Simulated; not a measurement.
# Timings for BH3SCl2: PBE and PBE0

BH3SCl2 has 7 atoms, and is taken here as neutral and with spin multiplicity 1. A geometry optimisation at the PBE0-D4/cc-pVDZ level (83 basis functions) finished in 21 s, on 2 threads of an Arm Neoverse V1. Every run below took under five minutes.

Neighbour distances at the start: B–Cl 1.75 Å, B–S 1.85 Å, S–H 1.35 Å, H–H 0.72 Å. No bond of normal length joins BHSCl2 and H2, which come within 2.35 Å. Geometry optimisation, run with an electronic-structure code. Settings: cc-pVDZ (83 functions). PBE0-D4 took 21 s on 2 threads of an Arm Neoverse V1. Result: energy −1344.86753 hartree, dipole 1.32 D.

Neighbour distances at the start: B–Cl 1.76 Å, B–S 1.86 Å, S–H 1.36 Å, H–H 0.72 Å. No bond of normal length joins BHSCl2 and H2, which come within 2.37 Å. Geometry optimisation, run with an electronic-structure code. Settings: def2-SVP (83 functions). PBE took 65 s on 1 thread of an Arm Neoverse V1. Result: energy −1344.30047 hartree, dipole 1.21 D.

The PBE0-D4/cc-pVDZ run was launched with `dft run input.yaml --threads 2 --pin off --max-ram 3072MiB --backend cpu --events-out ev --progress --plain --runs-dir out`.

Times are wall-clock times, each measured once on a host shared with other jobs, which makes it rough. The program was a development build of December 2026, and later builds may differ in speed. Unless noted, its times include a search for a lower state from other starts. The results hold for the settings shown, and need not be converged.
